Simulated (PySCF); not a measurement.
# How long does ωB97X take for C3H3N4Pr?

C3H3N4Pr has 11 atoms, and is taken here as neutral and with spin multiplicity 1. A run at the ωB97X level (146 basis functions) finished in 37 s in PySCF, on 4 threads of an Intel Xeon at 2.5 GHz (Skylake/Cascade Lake), building on an earlier run.

Neighbour distances: Pr–N 2.55 Å, Pr–C 2.47 Å, C–N 1.17 Å, N–H 1.02 Å. Single points with forces, computed with PySCF 2.14.0. Settings: Pr lcecp-1-SVP with ECP48, C def2-SVP, N def2-SVP, H def2-SVP (146 functions); density fitting; 2 f electrons in the core, outside the multiplicity; started from an earlier run. Each run used 4 threads of an Intel Xeon at 2.5 GHz (Skylake/Cascade Lake).
- HF: 14 s; energy −365.40864 hartree, HOMO–LUMO gap 12.34 eV, dipole 1.32 D
- ωB97X: 37 s; energy −367.69162 hartree, HOMO–LUMO gap 11.11 eV, dipole 1.62 D

No ratio is drawn from the two times, because of a start from an earlier run.

The ωB97X run was launched with `OMP_NUM_THREADS=4 python run.py`.

Times are wall-clock times, each measured once on a shared host, where other jobs can slow it. The results hold for the settings shown, and need not be converged.
